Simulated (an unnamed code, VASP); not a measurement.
# Timings for SnTeO: PBE, HSE06 and more

The system is a slab of composition SnTeO. A run at the HSE06 level (3 atoms, 6×6×1 k mesh) took 17 min in VASP, with 1 MPI rank on an AMD EPYC (Zen 5).

Cell: 3 atoms, edges of 3.310, 3.310 and 32.007 Å, angles of 90°, 90° and 120°. Single points with forces and stress, run with VASP 6.6.1. Settings: a 6×6×1 k mesh; no spin polarisation.

| Method | Basis | Gap (eV) | Largest force (eV/Å) | Wall time | Hardware | Notes |
| --- | --- | --- | --- | --- | --- | --- |
| PBE | PAW (O, Sn_d, Te), 520 eV | none | 0.430 | 89 s | 1 MPI rank, Intel Xeon Platinum 8481C (Sapphire Rapids) |  |
| r²SCAN | PAW (O, Sn_d, Te), 580 eV | none | 0.143 | 14 min | 1 MPI rank, Intel Xeon Platinum 8481C (Sapphire Rapids) | also fields on a grid |
| HSE06 | PAW (O, Sn_d, Te), 520 eV | none | 0.175 | 17 min | 1 MPI rank, AMD EPYC (Zen 5) |  |

No ratio to PBE is drawn for r²SCAN or HSE06, since the runs differ in hardware or settings. The times of r²SCAN and HSE06 include a first step with PBE, which took 2.6 min and 59 s.

The cell is the same as above. Single points, computed with the unnamed code. Settings: no spin polarisation.

| Method | Basis | k mesh | Gap (eV) | Hardware | Notes |
| --- | --- | --- | --- | --- | --- |
| PBE | PAW, 420 eV | 9×9×1 | none | 1 × NVIDIA H100 + 2 threads, AMD EPYC 7R13 (Zen 3) | also bands on a path and Wannier functions |
| r²SCAN | PAW, 500 eV | 6×6×1 | none | 2 threads, AMD EPYC 7R13 (Zen 3) | also optical spectra |
| r²SCAN | PAW, 500 eV | 9×9×1 | none | 1 × NVIDIA H100 + 2 threads, AMD EPYC 7R13 (Zen 3) | also bands on a path and Wannier functions |

No ratio to PBE is drawn for r²SCAN (CPU) or r²SCAN (GPU), since the runs differ in hardware or settings.

Another structure of this composition, at the start: 3 atoms, edges of 3.767, 3.767 and 22.000 Å, angles of 90°, 90° and 120°. Relaxation of the atoms and part of the cell, computed with the unnamed code. Settings: plane waves to 500 eV with PAW; a 12×12×1 k mesh; no spin polarisation; r²SCAN on 1 thread of an Arm Neoverse V2. Result: no gap.

Each step of the HSE06 run was launched with `mpirun -np 1 vasp_std > vasp.out`.

Times are wall-clock times, each measured once on a host shared with other jobs, which makes it rough. The unnamed code was a development build of December 2026. The results hold for the settings shown, and need not be converged.
